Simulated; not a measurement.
# The cost of calculations on LiGeNHOCl

LiGeNHOCl has 6 atoms, and is taken here as neutral and with spin multiplicity 1. A run at the r²SCAN-D4/def2-SVP level (92 basis functions) finished in 3.9 s, on 1 thread of an Arm Neoverse V1. Every run below took under ten seconds.

Neighbour distances include: Ge–Cl 2.44 Å, Ge–O 1.89 Å, Ge–N 1.87 Å, Li–Ge 2.87 Å. Single points, run with an electronic-structure code. Each one ran with 1 thread of an Arm Neoverse V1.
- r²SCAN-D4 (def2-SVP, 92 functions; no search from other starts): 3.9 s; energy −2674.74417 hartree
- HF (STO-3G, 43 functions): 0.51 s; energy −2641.93661 hartree

No cost ratio is given, since the runs differ in settings.

The r²SCAN-D4/def2-SVP run was launched with `dft run input.yaml --threads 1 --pin off --max-ram 2610MiB --events-out events.jsonl --progress --plain --runs-dir runs`.

Times are wall-clock times, each measured once on a host shared with other jobs, which makes it rough. The times of the program are those of a development build of December 2026. Unless noted, its times include a search for a lower state from other starts. The results hold for the settings shown, and need not be converged.
